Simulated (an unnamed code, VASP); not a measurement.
# What r²SCAN cost for BiSBr

The system is a crystal of composition BiSBr. A relaxation of cell and atoms at the r²SCAN+rVV10 level (6 atoms, 6×6×6 k mesh) took 2.8 min in the unnamed code, on 2 threads of an Arm Neoverse V1.

Starting cell: 6 atoms, space group R-3m, edges of 10.305 Å, angles of 25.5°, 29.83 Å³ per atom. Relaxation of cell and atoms, run with the unnamed code. Further output: fields on a grid. Settings: plane waves to 500 eV with PAW; a 6×6×6 k mesh; no spin polarisation. r²SCAN+rVV10 took 2.8 min on 2 threads of an Arm Neoverse V1. Result: relaxed volume 29.56 Å³/atom, gap 1.78 eV.

The cell is the same as at the start above. Single point with forces and stress, run with VASP 6.6.1. Settings: plane waves to 500 eV with PAW (Bi_d, Br, S); a 6×6×6 k mesh; no spin polarisation. PBEsol result: gap 1.48 eV, pressure 0.0 GPa, largest force 0.006 eV/Å.

The r²SCAN+rVV10 run was launched with `dft run input.yaml --threads 2 --pin off --max-ram 2211MiB --backend cpu --events-out ev --progress --plain --runs-dir out`.

Times are wall-clock times, each measured once on a shared host, where other jobs can slow it. The times of the unnamed code are those of a development build of December 2026. Gaps are read on the k mesh, which can miss the band edges. Results belong to these settings; their convergence is not shown here.
